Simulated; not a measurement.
# Timings for Zr4O8: PBE, MP2 and more

Zr4O8 has 12 atoms, and is taken here with a charge of −1 and with spin multiplicity 2. A run at the MP2/def2-SVPD level (320 basis functions) needed 2.6 min, on 4 threads of an Intel Xeon at 2.5 GHz, building on an earlier run. Every run below took under five minutes.

Neighbour distances: Zr–Zr 3.10 to 3.61 Å, Zr–O 1.77 to 2.73 Å, O–O 1.47 Å. Single points, computed with an electronic-structure code. Settings: unrestricted; no search from other starts; core potential; started from an earlier run. Each run used 4 threads of an Intel Xeon at 2.5 GHz.

| Method | Basis | Energy (hartree) | Correlation energy (hartree) | Wall time | Notes |
| --- | --- | --- | --- | --- | --- |
| PBE-D4 | def2-SVP (236 functions) | −789.61127 | – | 33 s | also forces |
| r²SCAN-D4 | def2-SVP (236 functions) | −789.91838 | – | 75 s |  |
| B3LYP-D4 | def2-SVP (236 functions) | −790.16920 | – | 47 s |  |
| PBE0-D4 | def2-SVP (236 functions) | −789.41019 | – | 51 s |  |
| MP2 | def2-SVPD (320 functions) | −787.72800 | −2.72654 | 2.6 min | 8 frozen orbitals |

No ratio to PBE-D4/def2-SVP is drawn for the higher levels, since the runs differ in settings. ⟨S²⟩ of the unrestricted determinant reaches 1.00, against 0.75 for a pure spin state.

The MP2/def2-SVPD run was launched with `dft run in.yaml --threads 4 --pin off --events-out ev --progress --plain --max-ram 6963MiB`.

Times are wall-clock times, each measured once on a host shared with other jobs, which makes it rough. The times of the program are those of a development build of December 2026. The results hold for the settings shown, and need not be converged.
